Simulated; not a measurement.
# The cost of calculations on Rb2LiInS2

The system is a periodic cell of composition Rb2LiInS2. A run at the r²SCAN level (6 atoms, 8×6×4 k mesh) needed 85 s, on 1 thread of an Arm Neoverse V2. Every run below took under ten minutes.

Cell: 6 atoms, edges of 4.321, 6.974 and 7.262 Å, angles of 109.5°, 89.9° and 108.1°, 32.46 Å³ per atom. Single points with forces and stress, computed with an electronic-structure code. Settings: an 8×6×4 k mesh; no spin polarisation. Each one ran with 1 thread of an Arm Neoverse V2.

| Method | Basis | Gap (eV) | Pressure (GPa) | Largest force (eV/Å) | Wall time | Notes |
| --- | --- | --- | --- | --- | --- | --- |
| PBE | PAW, 420 eV | 1.72 | 0.0 | 0.013 | 5.1 min | also bands on a path, DOS, Bader charges, populations and fields on a grid |
| r²SCAN | PAW, 500 eV | 2.03 | −0.6 | 0.141 | 85 s |  |

No ratio is drawn from the two times, since the runs differ in settings.

The r²SCAN run was launched with `dft run input.yaml --threads 1 --pin off --max-ram 2560MiB --backend cpu --events-out ev --progress --plain --runs-dir out`.

Times are wall-clock times, each measured once on a host shared with other jobs, which makes it rough. The times of the program are those of a development build of December 2026. Gaps are read on the k mesh, which can miss the band edges. The results hold for the settings shown, and need not be converged.
